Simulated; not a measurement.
# AlSiHS2 at 2 levels of theory: results, times and hardware

AlSiHS2 (SMILES [SiH]#[S][Al+][S-]) has 5 atoms, and is taken here as neutral and with spin multiplicity 1. A run at the r²SCAN-D4/def2-SVP level (77 basis functions) needed 6.3 s, on 1 thread of an AMD EPYC (Zen 3). Every run below took under ten seconds.

Neighbour distances: Si–S 2.21 Å, Al–S 2.06 to 2.17 Å, Si–H 1.48 Å. Single points, computed with an electronic-structure code. Each one ran with 1 thread of an AMD EPYC (Zen 3).
- r²SCAN-D4 (def2-SVP, 77 functions; no search from other starts): 6.3 s; energy −1328.42165 hartree
- HF (STO-3G, 37 functions): 1.1 s; energy −1311.50803 hartree

No ratio is drawn from the two times, since the runs differ in settings.

The r²SCAN-D4/def2-SVP run was launched with `dft run input.yaml --threads 1 --pin off --max-ram 2610MiB --events-out events.jsonl --progress --plain --runs-dir runs`.

Times are wall-clock times, each measured once on a shared host, where other jobs can slow it. The program was a development build of December 2026, and later builds may differ in speed. Unless noted, its times include a search for a lower state from other starts. The results hold for the settings shown, and need not be converged.
